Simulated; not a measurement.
# C2H9GeN: results and run times by method

C2H9GeN (SMILES C[NH][GeH2][CH3]) has 13 atoms, and is taken here as neutral and with spin multiplicity 1. A run at the CCSD(T)/def2-TZVPP level (267 basis functions) finished in 4.8 min, on 4 threads of an Arm Neoverse V1. Every run below took under five minutes.

Neighbour distances include: Ge–N 1.84 Å, Ge–C 1.96 Å, C–N 1.45 Å, Ge–H 1.54 Å. Single points, run with an electronic-structure code. Hardware for each run: 4 threads of an Arm Neoverse V1.

| Method | Basis | Energy (hartree) | Correlation energy (hartree) | HOMO–LUMO gap (eV) | Dipole (D) | Wall time | Notes |
| --- | --- | --- | --- | --- | --- | --- | --- |
| LDA | def2-TZVPP (267 functions) | −2209.03386 | – | 4.99 | – | 1.4 s |  |
| revPBE-D4 | def2-TZVPP (267 functions) | −2213.25859 | – | 5.16 | – | 2.3 s |  |
| B97M-V | def2-TZVPP (267 functions) | −2213.04364 | – | 5.67 | – | 11 s |  |
| r²SCAN-D4 | def2-TZVPP (267 functions) | −2213.34657 | – | 5.88 | 1.28 | 5.5 s | also forces |
| BHLYP-D4 | def2-TZVPP (267 functions) | −2213.34146 | – | 9.24 | – | 3.6 s |  |
| HSE06-D4 | def2-TZVPP (267 functions) | −2213.00787 | – | 6.51 | – | 3.8 s |  |
| PBE0-D4 | def2-TZVPP (267 functions) | −2213.01638 | – | 7.28 | – | 3.5 s |  |
| B2PLYP | def2-TZVPP (267 functions) | −2212.94411 | – | – | – | 6.5 s | 12 frozen orbitals |
| MP2 | def2-QZVPP (530 functions) | −2212.03513 | −1.13899 | – | – | 32 s | 12 frozen orbitals |
| RPA@PBE | def2-TZVPP (267 functions) | −2212.17403 | −1.38475 | – | – | 6.5 s | 12 frozen orbitals |
| CCSD(T) | def2-TZVPP (267 functions) | −2211.75887 | −0.91152 | – | – | 4.8 min | 12 frozen orbitals |

With matching settings and hardware, B2PLYP/def2-TZVPP took about 4.5 times as long as LDA/def2-TZVPP, RPA@PBE/def2-TZVPP about 4.5 times and CCSD(T)/def2-TZVPP about 200 times. No ratio to LDA/def2-TZVPP is drawn for r²SCAN-D4/def2-TZVPP or MP2/def2-QZVPP, since the runs differ in settings.

The CCSD(T)/def2-TZVPP run was launched with `dft run in.yaml --threads 4 --pin off --events-out ev --progress --plain --max-ram 10444MiB`.

Each time is the wall time of a single run on a shared host, where other jobs can slow it. The program was a development build of December 2026, and later builds may differ in speed. Unless noted, its times include a search for a lower state from other starts. Results belong to these settings; their convergence is not shown here.
